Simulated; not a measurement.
# Al4P3 at 8 levels of theory: results, times and hardware

Al4P3 has 7 atoms, and is taken here with a charge of +1 and with spin multiplicity 1. A run at the CCSD(T)/def2-TZVPP level (294 basis functions) finished in 11 min, on 4 threads of an Arm Neoverse V2, building on an earlier run.

Neighbour distances: P–P 2.21 to 2.27 Å, Al–P 2.49 to 2.69 Å, Al–Al 2.71 Å. Single points, computed with an electronic-structure code. Settings: no search from other starts. Each run used 4 threads of an Arm Neoverse V2.

| Method | Basis | Energy (hartree) | Correlation energy (hartree) | HOMO–LUMO gap (eV) | Wall time | Notes |
| --- | --- | --- | --- | --- | --- | --- |
| PBE-D4 | def2-TZVP (259 functions) | −1992.70895 | – | 1.35 | 4.5 s | started from an earlier run; also forces |
| r²SCAN-D4 | def2-TZVP (259 functions) | −1993.48378 | – | 1.48 | 10 s | started from an earlier run |
| HF | STO-3G (63 functions) | −1966.58324 | – | 7.73 | 0.30 s |  |
| B3LYP-D4 | def2-TZVP (259 functions) | −1993.80621 | – | 2.45 | 8.0 s | started from an earlier run |
| PBE0-D4 | def2-TZVP (259 functions) | −1992.85045 | – | 2.73 | 9.5 s | started from an earlier run |
| ωB97M-V | def2-TZVP (259 functions) | −1993.55465 | – | 6.13 | 19 s | started from an earlier run |
| MP2 | def2-TZVP (259 functions) | −1990.45606 | −0.74939 | – | 6.5 s | 35 frozen orbitals; started from an earlier run |
| CCSD(T) | def2-TZVPP (294 functions) | −1990.53793 | −0.83075 | – | 11 min | 35 frozen orbitals; started from an earlier run |

No ratio to PBE-D4/def2-TZVP is drawn for the higher levels, since the runs differ in settings.

The CCSD(T)/def2-TZVPP run was launched with `dft run in.yaml --threads 4 --pin off --events-out ev --progress --plain --max-ram 4787MiB`.

Times are wall-clock times, each measured once on a host shared with other jobs, which makes it rough. The times of the program are those of a development build of December 2026. The results hold for the settings shown, and need not be converged.
